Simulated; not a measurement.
# The cost of calculations on C4H9BeCl

C4H9BeCl (SMILES CC(C)[CH2][Be][Cl]) has 15 atoms, and is taken here as neutral and with spin multiplicity 3, which need not be its ground state. A run at the PBE0/def2-SVPD level (191 basis functions) needed 46 s, on 2 threads of an Arm Neoverse V1. Every run below took under a minute.

Neighbour distances: Be–Cl 1.82 Å, C–C 1.53 to 1.55 Å, Be–C 1.67 Å, C–H 1.10 to 1.11 Å. Single point, run with an electronic-structure code. Settings: def2-SVPD (191 functions); unrestricted. PBE0 took 46 s on 2 threads of an Arm Neoverse V1. Result: energy −632.00978 hartree.

Another geometry was used too. Neighbour distances: Be–Cl 1.76 Å, C–C 1.52 to 1.54 Å, Be–C 1.74 Å, C–H 1.09 to 1.10 Å. Single point, run with an electronic-structure code. Settings: def2-SVP (128 functions); unrestricted; no search from other starts. r²SCAN-D4 took 11 s on 2 threads of an Arm Neoverse V1. Result: energy −632.22202 hartree.

The PBE0/def2-SVPD run was launched with `dft run input.yaml --threads 2 --pin off --max-ram 4350MiB --events-out events.jsonl --progress --plain --runs-dir runs`.

Each time is the wall time of a single run on a host shared with other jobs, which makes it rough. The program was a development build of December 2026, and later builds may differ in speed. Unless noted, its times include a search for a lower state from other starts. The results hold for the settings shown, and need not be converged.
